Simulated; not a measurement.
# AlSiH4OClF: results and run times by method

AlSiH4OClF has 9 atoms, and is taken here with a charge of +1 and with spin multiplicity 1. A run at the r²SCAN-D4/def2-SVP level (102 basis functions) took 7.6 s, on 1 thread of an Intel Xeon at 2.5 GHz (Skylake/Cascade Lake). Every run below took under ten seconds.

Neighbour distances include: Al–Cl 2.00 Å, Al–F 1.74 Å, Si–O 1.57 Å, Si–H 1.44 to 1.45 Å. No bond of normal length joins AlHClF and SiH3O, which come within 2.15 Å. Single points, run with an electronic-structure code. Hardware for each run: 1 thread of an Intel Xeon at 2.5 GHz (Skylake/Cascade Lake).

| Method | Basis | Energy (hartree) | HOMO–LUMO gap (eV) | Wall time | Notes |
| --- | --- | --- | --- | --- | --- |
| r²SCAN-D4 | def2-SVP (102 functions) | −1168.87348 | 5.81 | 7.6 s | no search from other starts |
| HF | STO-3G (41 functions) | −1153.37146 | – | 1.4 s |  |

No ratio is drawn from the two times, since the runs differ in settings.

The r²SCAN-D4/def2-SVP run was launched with `dft run input.yaml --threads 1 --pin off --max-ram 2610MiB --events-out events.jsonl --progress --plain --runs-dir runs`.

Times are wall-clock times, each measured once on a shared host, where other jobs can slow it. The times of the program are those of a development build of December 2026. Unless noted, its times include a search for a lower state from other starts. The results hold for the settings shown, and need not be converged.
